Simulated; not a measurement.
# What PBE and MP2 cost for IrN4H12F2

IrN4H12F2 has 19 atoms, and is taken here with a charge of +1 and with spin multiplicity 3, which need not be its ground state. A run at the MP2/def2-TZVP level (298 basis functions) took 22 s, on 4 threads of an Arm Neoverse V1, building on an earlier run. Every run below took under five minutes.

Neighbour distances: Ir–F 1.96 Å, Ir–N 2.08 to 2.45 Å, N–H 1.02 to 1.03 Å. Single points, computed with an electronic-structure code. Settings: def2-TZVP (298 functions); unrestricted; no search from other starts; core potential; started from an earlier run. Each run used 4 threads of an Arm Neoverse V1.

| Method | Energy (hartree) | Correlation energy (hartree) | Wall time | Notes |
| --- | --- | --- | --- | --- |
| PBE-D4 | −529.92715 | – | 7.5 s |  |
| revPBE-D4 | −530.31245 | – | 7.5 s |  |
| r²SCAN-D4 | −530.18061 | – | 16 s |  |
| B3LYP-D4 | −530.39494 | – | 16 s |  |
| HSE06-D4 | −529.85440 | – | 18 s |  |
| ωB97M-V | −530.06949 | – | 63 s |  |
| MP2 | −529.01688 | −1.81659 | 22 s | 6 frozen orbitals |

No ratio to PBE-D4 is drawn for the higher levels, because of a start from an earlier run.

The MP2 run was launched with `dft run in.yaml --threads 4 --pin off --events-out ev --progress --plain --max-ram 8704MiB`.

Times are wall-clock times, each measured once on a shared host, where other jobs can slow it. The program was a development build of December 2026, and later builds may differ in speed. The results hold for the settings shown, and need not be converged.
